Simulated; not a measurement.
# The cost of calculations on C3H2NaO

C3H2NaO has 7 atoms, and is taken here as neutral and with spin multiplicity 2. A run at the r²SCAN-D4/def2-SVP level (81 basis functions) finished in 5.7 s, on 2 threads of an Intel Xeon at 2.5 GHz (Skylake/Cascade Lake).

Neighbour distances include: Na–O 1.96 Å, Na–C 2.26 to 2.87 Å, C–O 1.28 Å, C–C 1.29 to 1.58 Å. Single points, run with an electronic-structure code. Settings: unrestricted. Each run used 2 threads of an Intel Xeon at 2.5 GHz (Skylake/Cascade Lake).

| Method | Basis | Energy (hartree) | Wall time | Notes |
| --- | --- | --- | --- | --- |
| r²SCAN-D4 | def2-SVP (81 functions) | −352.57723 | 5.7 s | no search from other starts |
| HF | STO-3G (31 functions) | −346.92386 | 1.1 s |  |

No cost ratio is given, since the runs differ in settings.

The r²SCAN-D4/def2-SVP run was launched with `dft run input.yaml --threads 2 --pin off --max-ram 4350MiB --events-out events.jsonl --progress --plain --runs-dir runs`.

Each time is the wall time of a single run on a host shared with other jobs, which makes it rough. The times of the program are those of a development build of December 2026. Unless noted, its times include a search for a lower state from other starts. The results hold for the settings shown, and need not be converged.
